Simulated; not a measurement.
C2H3FSi: results and run times by method

C2H3FSi has 7 atoms, and is taken here as neutral and with spin multiplicity 1. A run at the CCSD(T)/def2-TZVPP level (177 basis functions) finished in 17 s, on 2 threads of an Arm Neoverse V1. Every run below took under a minute.

Neighbour distances include: Si–F 1.60 Å, Si–C 1.82 Å, C–C 1.21 Å, Si–H 1.48 Å. Single points, computed with an electronic-structure code. Settings: def2-TZVPP (177 functions). Each run used 2 threads of an Arm Neoverse V1.

Method     Energy (hartree)  Correlation energy (hartree)  HOMO–LUMO gap (eV)  Wall time  Notes
PBE-D4     −467.08427        –                             –                   1.9 s
r²SCAN-D4  −467.31862        –                             –                   4.0 s
B3LYP-D4   −467.46893        –                             –                   2.6 s
PBE0-D4    −467.11790        –                             7.70                2.3 s
ωB97M-V    −467.35834        –                             –                   8.0 s
CCSD(T)    −466.67132        −0.71829                      –                   17 s       8 frozen orbitals

At the same numerical settings on the same kind of machine, r²SCAN-D4 took about 2.1 times as long as PBE-D4, ωB97M-V about 4.3 times and CCSD(T) about 9.2 times.

Neighbour distances at the start include: Si–F 1.56 Å, Si–C 1.87 Å, C–C 1.23 Å, Si–H 1.49 to 1.54 Å. Geometry optimisations, run with an electronic-structure code.

Method     Basis                    Energy (hartree)  Dipole (D)  Wall time  Hardware                   Notes
revPBE-D4  6-31G* (70 functions)    −467.21203        1.63        9.1 s      1 thread, Arm Neoverse V2
r²SCAN-D4  6-31G (46 functions)     −467.11680        2.47        12 s       1 thread, Arm Neoverse V2  no search from other starts
B3LYP-D4   def2-SVP (75 functions)  −467.14036        1.74        17 s       1 thread, Arm Neoverse V1

No ratio to revPBE-D4/6-31G* is drawn for r²SCAN-D4/6-31G or B3LYP-D4/def2-SVP, since the runs differ in hardware or settings.

The CCSD(T)/def2-TZVPP run was launched with:
    dft run in.yaml --threads 2 --pin off --events-out ev --progress --plain --max-ram 4352MiB

Times are wall-clock times, each measured once on a host shared with other jobs, which makes it rough. The program was a development build of December 2026, and later builds may differ in speed. Unless noted, its times include a search for a lower state from other starts. Results belong to these settings; their convergence is not shown here.
